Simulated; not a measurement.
# What LDA and CCSD(T) cost for C7H14

C7H14 (SMILES CC=CCCCC) has 21 atoms, and is taken here as neutral and with spin multiplicity 1. A run at the CCSD(T)/def2-TZVPP level (413 basis functions) finished in 26 s, on one NVIDIA H100 GPU and 2 threads of an AMD EPYC 7R13 (Zen 3). Every run below took under a minute.

Neighbour distances: C–C 1.33 to 1.53 Å, C–H 1.09 to 1.10 Å. Single points, run with an electronic-structure code. Each one ran with one NVIDIA H100 GPU and 2 threads of an AMD EPYC 7R13 (Zen 3).

| Method | Basis | Energy (hartree) | Correlation energy (hartree) | HOMO–LUMO gap (eV) | Dipole (D) | Wall time | Notes |
| --- | --- | --- | --- | --- | --- | --- | --- |
| LDA | def2-TZVPP (413 functions) | −272.63788 | – | 5.31 | – | 11 s |  |
| revPBE-D4 | def2-TZVPP (413 functions) | −275.22432 | – | 5.42 | – | 13 s |  |
| B97M-V | def2-TZVPP (413 functions) | −275.27430 | – | 5.88 | – | 15 s |  |
| r²SCAN-D4 | def2-TZVPP (413 functions) | −275.08901 | – | 5.82 | 0.11 | 14 s | also forces |
| HSE06-D4 | def2-TZVPP (413 functions) | −274.91215 | – | 6.73 | – | 9.5 s |  |
| LC-ωPBE | def2-TZVPP (413 functions) | −275.08951 | – | 12.49 | – | 8.5 s |  |
| PBE0-D4 | def2-TZVPP (413 functions) | −274.93086 | – | 7.51 | – | 9.5 s |  |
| B2PLYP | def2-TZVPP (413 functions) | −274.99380 | – | – | – | 13 s | 7 frozen orbitals |
| MP2 | def2-QZVPP (819 functions) | −274.60996 | −1.28046 | – | – | 15 s | 7 frozen orbitals |
| RPA@PBE | def2-TZVPP (413 functions) | −275.28285 | −2.03033 | – | – | 10 s | 7 frozen orbitals |
| CCSD(T) | def2-TZVPP (413 functions) | −274.64873 | −1.33198 | – | – | 26 s | 7 frozen orbitals |

No ratio to LDA/def2-TZVPP is drawn for the higher levels, because of different settings or a GPU on a shared host. A busy host probably lengthened these runs.

The CCSD(T)/def2-TZVPP run was launched with `dft run in.yaml --threads 2 --pin off --events-out ev --progress --plain --max-ram 32768MiB --backend cuda --devices 0, --max-vram 18GiB`.

Times are wall-clock times, each measured once on a host shared with other jobs, which makes it rough. Other jobs may have used the GPU too. The times of the program are those of a development build of December 2026. Unless noted, its times include a search for a lower state from other starts. Results belong to these settings; their convergence is not shown here.
